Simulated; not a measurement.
C3H6CuNO: results and run times by method

C3H6CuNO has 12 atoms, and is taken here as neutral and with spin multiplicity 3, which need not be its ground state. A run at the PBE0-D4/def2-TZVP level (236 basis functions) took 43 s, on 4 threads of an Arm Neoverse V2. Every run below took under a minute.

Neighbour distances include: Cu–O 1.76 Å, Cu–N 1.78 Å, C–O 1.38 Å, C–N 1.17 Å. Single points, computed with an electronic-structure code. Settings: def2-TZVP (236 functions); unrestricted; no search from other starts. Hardware for each run: 4 threads of an Arm Neoverse V2.

Method     Energy (hartree)  Wall time  Notes
PBE-D4     −1887.86699       13 s       started from an earlier run
r²SCAN-D4  −1888.25060       45 s       started from an earlier run
PBE0-D4    −1887.85677       43 s

No ratio to PBE-D4 is drawn for r²SCAN-D4 or PBE0-D4, because of different settings or a start from an earlier run.

The PBE0-D4 run was launched with:
    dft run in.yaml --threads 4 --pin off --events-out ev --progress --plain --max-ram 4787MiB

Each time is the wall time of a single run on a host shared with other jobs, which makes it rough. The program was a development build of December 2026, and later builds may differ in speed. The results hold for the settings shown, and need not be converged.
